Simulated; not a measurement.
# What PBE and r²SCAN cost for W7Mo

The system is a crystal of composition W7Mo. A run at the r²SCAN level (8 atoms, 8×8×6 k mesh) took 1.7 min, on 1 thread of an AMD EPYC 7R43 (Zen 3). Every run below took under five minutes.

Cell: 8 atoms, space group P4/mmm, edges of 4.500, 4.500 and 6.359 Å, angles of 90°, 16.09 Å³ per atom. Single points with forces and stress, run with an electronic-structure code. Settings: no spin polarisation. Each one ran with 1 thread of an AMD EPYC 7R43 (Zen 3).

| Method | Basis | k mesh | Gap (eV) | Pressure (GPa) | Largest force (eV/Å) | Wall time |
| --- | --- | --- | --- | --- | --- | --- |
| PBE | PAW, 420 eV | 6×6×4 | none | 0.1 | 0.009 | 19 s |
| r²SCAN | PAW, 500 eV | 8×8×6 | none | −4.1 | 0.016 | 1.7 min |

No cost ratio is given, since the runs differ in settings.

The r²SCAN run was launched with `dft run input.yaml --threads 1 --pin off --max-ram 2560MiB --backend cpu --events-out ev --progress --plain --runs-dir out`.

Times are wall-clock times, each measured once on a host shared with other jobs, which makes it rough. The times of the program are those of a development build of December 2026. The results hold for the settings shown, and need not be converged.
